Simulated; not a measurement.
What r²SCAN and CCSD(T) cost for AgNH2S

AgNH2S (SMILES S[NH][Ag]) has 5 atoms, and is taken here as neutral and with spin multiplicity 1. A run at the CCSD(T)/def2-TZVPP level (157 basis functions) needed 4.2 min, on 1 thread of an AMD EPYC (Zen 3). Every run below took under five minutes.

Neighbour distances: Ag–N 2.07 Å, N–S 1.72 Å, S–H 1.34 Å, N–H 1.02 Å. Single points, computed with an electronic-structure code. Each one ran with 1 thread of an AMD EPYC (Zen 3).

Method     Basis                    Energy (hartree)  Wall time  Notes
r²SCAN-D4  def2-SVP (73 functions)  −600.87399        6.4 s      no search from other starts; core potential
HF         STO-3G (43 functions)    −5594.55229       5.1 s

No ratio is drawn from the two times, since the runs differ in settings. A busy host probably lengthened the runs of r²SCAN-D4/def2-SVP and HF/STO-3G.

Another geometry was used too. Neighbour distances: Ag–N 2.06 Å, N–S 1.71 Å, S–H 1.36 Å, N–H 1.02 Å. Single point, computed with an electronic-structure code. Settings: def2-TZVPP (157 functions); core potential. CCSD(T) (6 frozen orbitals) took 4.2 min on 1 thread of an AMD EPYC (Zen 3). Result: energy −600.33584 hartree, correlation energy −1.09446 hartree.

The CCSD(T)/def2-TZVPP run was launched with:
    dft run input.yaml --threads 1 --pin off --max-ram 2610MiB --events-out events.jsonl --progress --plain --runs-dir runs

Times are wall-clock times, each measured once on a host shared with other jobs, which makes it rough. The program was a development build of December 2026, and later builds may differ in speed. Unless noted, its times include a search for a lower state from other starts. The results hold for the settings shown, and need not be converged.
